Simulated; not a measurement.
Timings for C2HLiSn: PBE0 and CCSD(T)

C2HLiSn has 5 atoms, and is taken here as neutral and with spin multiplicity 3, which need not be its ground state. A run at the CCSD(T)/def2-TZVPP level (145 basis functions) needed 5.4 min, on 1 thread of an Intel Xeon at 2.5 GHz (Skylake/Cascade Lake).

Neighbour distances include: Sn–C 2.22 Å, Li–Sn 2.82 Å, C–C 1.25 Å, Li–C 2.04 to 2.31 Å. Single points, computed with an electronic-structure code. Settings: unrestricted; core potential. Each one ran with 1 thread of an Intel Xeon at 2.5 GHz (Skylake/Cascade Lake).

Method   Basis                       Energy (hartree)  Correlation energy (hartree)  Dipole (D)  Wall time  Notes
PBE0     def2-TZVPD (156 functions)  −298.48884        –                             5.62        22 s       also forces
CCSD(T)  def2-TZVPP (145 functions)  −297.76898        −0.66049                      –           5.4 min    6 frozen orbitals

No cost ratio is given, since the runs differ in settings. ⟨S²⟩ of the unrestricted determinant reaches 2.15, against 2.00 for a pure spin state.

The CCSD(T)/def2-TZVPP run was launched with:
    dft run input.yaml --threads 1 --pin off --max-ram 2610MiB --events-out events.jsonl --progress --plain --runs-dir runs

Times are wall-clock times, each measured once on a shared host, where other jobs can slow it. The program was a development build of December 2026, and later builds may differ in speed. Unless noted, its times include a search for a lower state from other starts. Results belong to these settings; their convergence is not shown here.
